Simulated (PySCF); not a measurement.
# The cost of calculations on C3H3EuO6

C3H3EuO6 has 13 atoms, and is taken here as neutral and with spin multiplicity 1. A run at the r²SCAN level (174 basis functions) took 48 s in PySCF, on 4 threads of an Intel Xeon at 2.5 GHz (Skylake/Cascade Lake), building on an earlier run. Every run below took under a minute.

Neighbour distances: Eu–O 2.37 Å, Eu–C 2.71 Å, C–O 1.26 Å, C–H 1.11 Å. Single points with forces, run with PySCF 2.14.0. Settings: Eu lcecp-1-SVP with ECP52, O def2-SVP, C def2-SVP, H def2-SVP (174 functions); density fitting; 6 f electrons in the core, outside the multiplicity; started from an earlier run. Each one ran with 4 threads of an Intel Xeon at 2.5 GHz (Skylake/Cascade Lake).

| Method | Energy (hartree) | HOMO–LUMO gap (eV) | Wall time |
| --- | --- | --- | --- |
| r²SCAN | −602.38975 | 5.89 | 48 s |
| HF | −599.27544 | 15.03 | 14 s |

No cost ratio is given, because of a start from an earlier run.

The r²SCAN run was launched with `OMP_NUM_THREADS=4 python run.py`.

Each time is the wall time of a single run on a host shared with other jobs, which makes it rough. Results belong to these settings; their convergence is not shown here.
